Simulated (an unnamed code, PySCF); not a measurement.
# How long does PBE0 take for C2H10O2Si2?

C2H10O2Si2 (SMILES CO[SiH2]O[SiH2]C) has 16 atoms, and is taken here as neutral and with spin multiplicity 1. An NMR calculation at the PBE0/pcSseg-1 level (166 basis functions) needed 23 s in PySCF, on 1 thread of an Intel Xeon Platinum 8488C (Sapphire Rapids).

Neighbour distances include: Si–O 1.62 Å, Si–C 1.89 Å, C–O 1.40 Å, Si–H 1.45 to 1.47 Å. Single points, run with the unnamed code. Hardware for each run: 4 threads of an Arm Neoverse V1.

| Method | Basis | Energy (hartree) | Notes |
| --- | --- | --- | --- |
| r²SCAN-D4 | def2-SVP (142 functions) | −811.23577 | no search from other starts |
| HF | STO-3G (48 functions) | −799.60108 |  |

Another geometry was used too. Neighbour distances include: Si–O 1.61 to 1.63 Å, Si–C 1.90 Å, C–O 1.39 Å, Si–H 1.46 to 1.47 Å. NMR calculation with field gradients, run with PySCF 2.14.0 (with in-house routines). Settings: pcSseg-1 (166 functions); density fitting. PBE0 took 23 s on 1 thread of an Intel Xeon Platinum 8488C (Sapphire Rapids). Result: mean C shielding 161.6 ppm, mean H shielding 28.44 ppm, HOMO–LUMO gap 8.88 eV.

The r²SCAN-D4/def2-SVP run was launched with `dft run input.yaml --threads 4 --pin off --max-ram 7830MiB --events-out events.jsonl --progress --plain --runs-dir runs`.

Each time is the wall time of a single run on a shared host, where other jobs can slow it. Results belong to these settings; their convergence is not shown here.
